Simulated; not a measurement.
# Si16C15F at 4 levels of theory: results, times and hardware

The system is a supercell of composition Si16C15F with a charge of +2 per cell. A run at the HSE06 level (32 atoms, 1×1×1 shifted k mesh) needed 35 s, on 8 threads of an Arm Neoverse V1, building on an earlier run. Every run below took under a minute.

Cell: 32 atoms, edges of 7.586 Å, angles of 109.5°, 10.50 Å³ per atom. Single points with forces, run with an electronic-structure code. Settings: a 1×1×1 shifted k mesh; spin-polarised; total moment held. Each run used 8 threads of an Arm Neoverse V1.

| Method | Basis | Gap (eV) | Largest force (eV/Å) | Net moment (μB) | Wall time | Notes |
| --- | --- | --- | --- | --- | --- | --- |
| LDA | PAW (an earlier set), 420 eV | 0.22 | 0.145 | 1.00 | 3.7 s |  |
| PBE | PAW (an earlier set), 550 eV | 0.39 | 0.006 | 1.00 | 6.0 s |  |
| r²SCAN | PAW (an earlier set), 500 eV | 0.63 | 0.447 | 1.00 | 9.2 s |  |
| HSE06 | PAW (an earlier set), 420 eV | 1.03 | 0.377 | 1.00 | 35 s | started from an earlier run; also populations, field gradients and analysis of states |

No ratio to PBE is drawn for r²SCAN or HSE06, since the runs differ in settings. The gap is 0.81 eV wider with HSE06 than with LDA. At one k point in this cell, the results of HSE06 may be off.

The HSE06 run was launched with `dft run input.yaml --threads 8 --pin off --max-ram 19783MiB --backend cpu --events-out ev --progress --plain --runs-dir out`.

Times are wall-clock times, each measured once on a host shared with other jobs, which makes it rough. The times of the program are those of a development build of December 2026. With spin, its times can include a search for a lower state. Gaps lie between the cell's highest filled and lowest empty level on the k mesh. The 1×1×1 mesh is coarse, and a denser one would cost more. Results belong to these settings; their convergence is not shown here.
